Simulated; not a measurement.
# The cost of calculations on Si2NH6F3

Si2NH6F3 has 12 atoms, and is taken here as neutral and with spin multiplicity 1. A geometry optimisation at the PBE0-D4/STO-3G level (44 basis functions) needed 99 s, on 1 thread of an Intel Xeon at 2.7 GHz. Every run below took under five minutes.

Neighbour distances at the start: Si–F 1.62 to 1.63 Å, Si–N 1.78 Å, Si–H 1.43 to 1.44 Å, N–H 1.04 Å. No bond of normal length joins SiNH2F3 and SiH4, which come within 2.10 Å. Geometry optimisation, computed with an electronic-structure code. Settings: STO-3G (44 functions). PBE0-D4 took 99 s on 1 thread of an Intel Xeon at 2.7 GHz. Result: energy −924.59878 hartree, dipole 1.43 D.

Neighbour distances at the start: Si–F 1.61 to 1.63 Å, Si–N 1.77 Å, Si–H 1.45 to 1.50 Å, N–H 1.02 Å. No bond of normal length joins SiNH2F3 and SiH4, which come within 1.92 Å. Geometry optimisation, computed with an electronic-structure code. Settings: def2-SVP (122 functions); unrestricted. BLYP-D4 took 67 s on 4 threads of an Arm Neoverse N1. Result: energy −936.56587 hartree, dipole 2.70 D.

The PBE0-D4/STO-3G run was launched with `dft run input.yaml --threads 1 --pin off --max-ram 2048MiB --backend cpu --events-out ev --progress --plain --runs-dir out`.

Each time is the wall time of a single run on a host shared with other jobs, which makes it rough. The program was a development build of December 2026, and later builds may differ in speed. Unless noted, its times include a search for a lower state from other starts. Results belong to these settings; their convergence is not shown here.
